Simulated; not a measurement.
CH5ClSi2 at 2 levels of theory: results, times and hardware

CH5ClSi2 (SMILES [SiH3][CH][SiH+]Cl) has 9 atoms, and is taken here with a charge of +1 and with spin multiplicity 2. A run at the r²SCAN-D4/def2-SVP level (93 basis functions) finished in 1.5 s, on 2 threads of an Intel Xeon 6975P-C (Granite Rapids). Every run below took under ten seconds.

Neighbour distances: Si–Cl 1.95 Å, Si–C 1.82 to 1.91 Å, Si–H 1.45 to 1.47 Å, C–H 1.09 Å. Single points, computed with an electronic-structure code. Settings: unrestricted. Hardware for each run: 2 threads of an Intel Xeon 6975P-C (Granite Rapids).

Method     Basis                    Energy (hartree)  Wall time  Notes
r²SCAN-D4  def2-SVP (93 functions)  −1079.51888       1.5 s      no search from other starts
HF         STO-3G (37 functions)    −1065.89673       0.22 s

No ratio is drawn from the two times, since the runs differ in settings.

The r²SCAN-D4/def2-SVP run was launched with:
    dft run input.yaml --threads 2 --pin off --max-ram 4350MiB --events-out events.jsonl --progress --plain --runs-dir runs

Each time is the wall time of a single run on a shared host, where other jobs can slow it. The times of the program are those of a development build of December 2026. Unless noted, its times include a search for a lower state from other starts. The results hold for the settings shown, and need not be converged.
